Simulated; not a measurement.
# How long does r²SCAN take for CH4InO?

CH4InO has 7 atoms, and is taken here with a charge of −1 and with spin multiplicity 1. A run at the r²SCAN-D4/def2-SVPD level (107 basis functions) took 1.8 s, on 2 threads of an Arm Neoverse V2. Every run below took under ten seconds.

Neighbour distances: In–O 2.48 Å, C–O 1.20 Å. No bond of normal length joins its 5 pieces, which come within 0.81 Å. Single points, run with an electronic-structure code. Each run used 2 threads of an Arm Neoverse V2.

| Method | Basis | Energy (hartree) | Wall time | Notes |
| --- | --- | --- | --- | --- |
| r²SCAN-D4 | def2-SVPD (107 functions) | −305.69777 | 1.8 s | no search from other starts; core potential |
| HF | STO-3G (41 functions) | −5796.02024 | 0.26 s |  |

No cost ratio is given, since the runs differ in settings.

The r²SCAN-D4/def2-SVPD run was launched with `dft run input.yaml --threads 2 --pin off --max-ram 4350MiB --events-out events.jsonl --progress --plain --runs-dir runs`.

Each time is the wall time of a single run on a shared host, where other jobs can slow it. The program was a development build of December 2026, and later builds may differ in speed. Unless noted, its times include a search for a lower state from other starts. Results belong to these settings; their convergence is not shown here.
